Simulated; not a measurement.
# Timings for InSiH4SO: PBE, CCSD(T) and more

InSiH4SO (SMILES [SiH3][O][In][SH]) has 8 atoms, and is taken here as neutral and with spin multiplicity 2. A run at the CCSD(T)/def2-TZVPP level (221 basis functions) needed 8.5 s, on one NVIDIA H100 GPU and 2 threads of an AMD EPYC 7R13 (Zen 3). Every run below took under a minute.

Neighbour distances include: In–S 2.43 Å, In–O 2.00 Å, Si–O 1.63 Å, S–H 1.35 Å. Single points, computed with an electronic-structure code. Settings: unrestricted; core potential.

| Method | Basis | Energy (hartree) | Correlation energy (hartree) | Dipole (D) | Wall time | Hardware | Notes |
| --- | --- | --- | --- | --- | --- | --- | --- |
| PBE-D4 | def2-TZVPP (221 functions) | −955.17777 | – | 1.46 | 6.0 s | 2 threads, AMD EPYC 7R13 (Zen 3) | also forces |
| r²SCAN-D4 | def2-TZVPP (221 functions) | −955.56051 | – | 1.58 | 11 s | 2 threads, AMD EPYC 7R13 (Zen 3) | also forces |
| B3LYP-D4 | def2-TZVPP (221 functions) | −955.69973 | – | 1.69 | 11 s | 2 threads, AMD EPYC 7R13 (Zen 3) | also forces |
| PBE0-D4 | def2-TZVPP (221 functions) | −955.23565 | – | – | 9.0 s | 2 threads, AMD EPYC 7R13 (Zen 3) |  |
| ωB97M-V | def2-TZVPP (221 functions) | −955.44999 | – | 1.78 | 23 s | 2 threads, AMD EPYC 7R13 (Zen 3) | also forces |
| B2PLYP | def2-TZVPP (221 functions) | −955.06743 | – | – | 11 s | 2 threads, AMD EPYC 7R13 (Zen 3) | 15 frozen orbitals |
| MP2 | def2-QZVPP (399 functions) | −954.07368 | −1.03404 | – | 4.9 s | 1 × NVIDIA H100 + 2 threads, AMD EPYC 7R13 (Zen 3) | 15 frozen orbitals |
| CCSD(T) | def2-TZVPP (221 functions) | −953.87862 | −0.86498 | – | 8.5 s | 1 × NVIDIA H100 + 2 threads, AMD EPYC 7R13 (Zen 3) | 15 frozen orbitals |

No ratio to PBE-D4/def2-TZVPP is drawn for the higher levels, because of different hardware or settings or searches for a lower state.

Neighbour distances at the start include: In–S 2.68 Å, In–O 2.12 Å, Si–O 1.59 Å, S–H 1.32 Å. Geometry optimisation, computed with an electronic-structure code. Settings: def2-TZVP (179 functions); unrestricted; core potential. PBE0-D4 took 36 s on one NVIDIA H100 GPU and 2 threads of an AMD EPYC 7R13 (Zen 3). Result: energy −955.23452 hartree, dipole 1.69 D.

The CCSD(T)/def2-TZVPP run was launched with `dft run in.yaml --threads 2 --pin off --events-out ev --progress --plain --max-ram 22528MiB --backend cuda --devices 0, --max-vram 18GiB`.

Each time is the wall time of a single run on a host shared with other jobs, which makes it rough. Other jobs may have used the GPU too. The program was a development build of December 2026, and later builds may differ in speed. Unless noted, its times include a search for a lower state from other starts. Results belong to these settings; their convergence is not shown here.
